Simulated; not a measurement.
# How long does HSE06 take for C3H9MoO4?

C3H9MoO4 has 17 atoms, and is taken here with a charge of −1 and with spin multiplicity 3, which need not be its ground state. A run at the HSE06-D4/def2-TZVP level (311 basis functions) needed 21 s, on 4 threads of an Arm Neoverse V1, building on an earlier run. Every run below took under a minute.

Neighbour distances: Mo–O 1.70 to 1.90 Å, C–O 1.41 Å, C–H 1.11 to 1.12 Å. Single points, computed with an electronic-structure code. Settings: def2-TZVP (311 functions); unrestricted; no search from other starts; core potential. Hardware for each run: 4 threads of an Arm Neoverse V1.

| Method | Energy (hartree) | Wall time | Notes |
| --- | --- | --- | --- |
| PBE-D4 | −488.70010 | 11 s | started from an earlier run |
| HSE06-D4 | −488.62935 | 21 s | started from an earlier run |
| PBE0-D4 | −488.65140 | 22 s |  |

No ratio to PBE-D4 is drawn for HSE06-D4 or PBE0-D4, because of different settings or a start from an earlier run. The highest filled level lies above zero in at least one run, where the extra charge is then held only by the finite basis.

The HSE06-D4 run was launched with `dft run in.yaml --threads 4 --pin off --events-out ev --progress --plain --max-ram 6963MiB`.

Times are wall-clock times, each measured once on a shared host, where other jobs can slow it. The times of the program are those of a development build of December 2026. Results belong to these settings; their convergence is not shown here.
